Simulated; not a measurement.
# Timings for CHGeMgS: r²SCAN, CCSD(T) and more

CHGeMgS (SMILES [CH]1=[Ge]2[S][Mg-]12) has 5 atoms, and is taken here with a charge of −1 and with spin multiplicity 1. A run at the CCSD(T)/def2-SVPD level (114 basis functions) finished in 39 s, on 2 threads of an Intel Xeon at 2.5 GHz (Skylake/Cascade Lake). Every run below took under a minute.

Neighbour distances include: Ge–S 2.35 Å, Mg–Ge 2.76 Å, Ge–C 1.86 Å, Mg–S 2.35 Å. Single points, run with an electronic-structure code. Hardware for each run: 2 threads of an Intel Xeon at 2.5 GHz (Skylake/Cascade Lake).
- PBE0 (def2-TZVPD, 181 functions; also forces): 17 s; energy −2713.50942 hartree, HOMO–LUMO gap 2.64 eV
- MP2 (def2-TZVPPD, 194 functions; 16 frozen orbitals): 20 s; energy −2711.80119 hartree, correlation energy −0.80971 hartree
- CCSD(T) (def2-SVPD, 114 functions; 16 frozen orbitals): 39 s; energy −2711.08834 hartree, correlation energy −0.60725 hartree

No ratio to PBE0/def2-TZVPD is drawn for MP2/def2-TZVPPD or CCSD(T)/def2-SVPD, since the runs differ in settings.

Another geometry was used too. Neighbour distances include: Ge–S 2.28 Å, Mg–Ge 2.98 Å, Ge–C 1.85 Å, Mg–S 2.41 Å. Single point, run with an electronic-structure code. Settings: def2-SVPD (114 functions); no search from other starts. r²SCAN-D4 took 4.5 s on 2 threads of an Intel Xeon at 2.5 GHz (Skylake/Cascade Lake). Result: energy −2713.47542 hartree.

The CCSD(T)/def2-SVPD run was launched with `dft run input.yaml --threads 2 --pin off --max-ram 4350MiB --events-out events.jsonl --progress --plain --runs-dir runs`.

Times are wall-clock times, each measured once on a host shared with other jobs, which makes it rough. The times of the program are those of a development build of December 2026. Unless noted, its times include a search for a lower state from other starts. Results belong to these settings; their convergence is not shown here.
